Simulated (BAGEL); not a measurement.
How long does B3LYP take for C3H4NS?

C3H4NS has 9 atoms, and is taken here with a charge of +1 and with spin multiplicity 1. A run at the B3LYP/6-31G* level (82 basis functions) finished in 10 s in BAGEL, on 1 thread of an Intel Xeon 6975P-C (Granite Rapids). Every run below took under a minute.

Neighbour distances: C–S 1.62 Å, C–N 1.22 Å, C–C 1.48 to 1.50 Å, C–H 1.09 Å. Single points, computed with BAGEL 1.2.2. Settings: 6-31G* (82 functions); density fitting with qzvpp-jkfit. Each run used 1 thread of an Intel Xeon 6975P-C (Granite Rapids).

Method  Energy (hartree)  HOMO–LUMO gap (eV)  Wall time
HF      −567.45686        8.08                2.1 s
B3LYP   −569.22901        1.87                10 s
PBE0    −568.86314        2.17                11 s

No ratio to HF is drawn for B3LYP or PBE0, because of a very short run.

The B3LYP run was launched with:
    BAGEL_NUM_THREADS=1 BAGEL input.json > input.out

Each time is the wall time of a single run on a host shared with other jobs, which makes it rough. The results hold for the settings shown, and need not be converged.
